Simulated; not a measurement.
# ZrN2H4F2 at 2 levels of theory: results, times and hardware

ZrN2H4F2 has 9 atoms, and is taken here as neutral and with spin multiplicity 1. A run at the r²SCAN-D4/def2-SVP level (107 basis functions) finished in 2.5 s, on 2 threads of an Arm Neoverse V1. Every run below took under ten seconds.

Neighbour distances include: Zr–F 1.90 to 1.94 Å, Zr–N 2.26 Å, N–N 1.21 Å, Zr–H 1.80 to 1.86 Å. Single points, run with an electronic-structure code. Hardware for each run: 2 threads of an Arm Neoverse V1.
- r²SCAN-D4 (def2-SVP, 107 functions; no search from other starts; core potential): 2.5 s; energy −358.33515 hartree, HOMO–LUMO gap 1.92 eV
- HF (STO-3G, 51 functions): 0.42 s; energy −3809.19023 hartree

No ratio is drawn from the two times, since the runs differ in settings.

The r²SCAN-D4/def2-SVP run was launched with `dft run input.yaml --threads 2 --pin off --max-ram 5220MiB --events-out events.jsonl --progress --plain --runs-dir runs`.

Each time is the wall time of a single run on a shared host, where other jobs can slow it. The times of the program are those of a development build of December 2026. Unless noted, its times include a search for a lower state from other starts. The results hold for the settings shown, and need not be converged.
